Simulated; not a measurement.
# Sn31SbTe32: results and run times by method

The system is a supercell of composition Sn31SbTe32 with a charge of +3 per cell. A run at the HSE06 level (64 atoms, 1×1×1 shifted k mesh) took 2.4 min, on one NVIDIA GB200 GPU and 8 threads of an Arm Neoverse V2.

Cell: 64 atoms, edges of 12.569 Å, angles of 90°, 31.03 Å³ per atom. Single point with forces, populations and analysis of states, run with an electronic-structure code. Settings: plane waves to 420 eV with PAW; a 1×1×1 shifted k mesh; spin-polarised; symmetry off. HSE06 took 2.4 min on one NVIDIA GB200 GPU and 8 threads of an Arm Neoverse V2. Result: largest force 0.056 eV/Å.

At one k point in this cell, the results of HSE06 may be off.

Starting cell: 64 atoms, edges of 12.569 Å, angles of 90°, 31.03 Å³ per atom. Its atoms' positions may differ from those above. Relaxation of the atoms, run with an electronic-structure code. Further output: populations. Settings: plane waves to 420 eV with PAW; a 1×1×1 shifted k mesh; no spin polarisation; symmetry off. PBEsol took 6.0 s on one NVIDIA GB200 GPU and 8 threads of an Arm Neoverse V2. Result: no gap.

The HSE06 run was launched with `dft run in.yaml --threads 8 --pin off --max-ram 118750MiB --runs-dir r --events-out ev --progress --plain --backend cuda --devices 0, --max-vram 170GiB`.

Each time is the wall time of a single run on a host shared with other jobs, which makes it rough. Other jobs may have used the GPU too. The program was a development build of December 2026, and later builds may differ in speed. With spin, its times can include a search for a lower state. The 1×1×1 mesh is coarse, and a denser one would cost more. The results hold for the settings shown, and need not be converged.
